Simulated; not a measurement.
# How long does r²SCAN take for Mg3Lu2Ti2?

The system is a crystal of composition Mg3Lu2Ti2. A run at the r²SCAN level (7 atoms, 12×12×12 k mesh) finished in 3.9 min, on 1 thread of an Arm Neoverse V1. Every run below took under ten minutes.

Cell: 7 atoms, space group R-3m, edges of 18.386 Å, angles of 9.9°, 22.89 Å³ per atom. Single points with forces and stress, computed with an electronic-structure code. Settings: a 12×12×12 k mesh; no spin polarisation. Hardware for each run: 1 thread of an Arm Neoverse V1.

| Method | Basis | Gap (eV) | Pressure (GPa) | Largest force (eV/Å) | Wall time | Notes |
| --- | --- | --- | --- | --- | --- | --- |
| PBE | PAW, 420 eV | none | 0.0 | 0.003 | 7.7 min | also bands on a path, DOS, Bader charges, populations and fields on a grid |
| r²SCAN | PAW, 500 eV | none | −0.5 | 0.033 | 3.9 min |  |

No ratio is drawn from the two times, since the runs differ in settings.

The r²SCAN run was launched with `dft run input.yaml --threads 1 --pin off --max-ram 2560MiB --backend cpu --events-out ev --progress --plain --runs-dir out`.

Each time is the wall time of a single run on a shared host, where other jobs can slow it. The program was a development build of December 2026, and later builds may differ in speed. The results hold for the settings shown, and need not be converged.
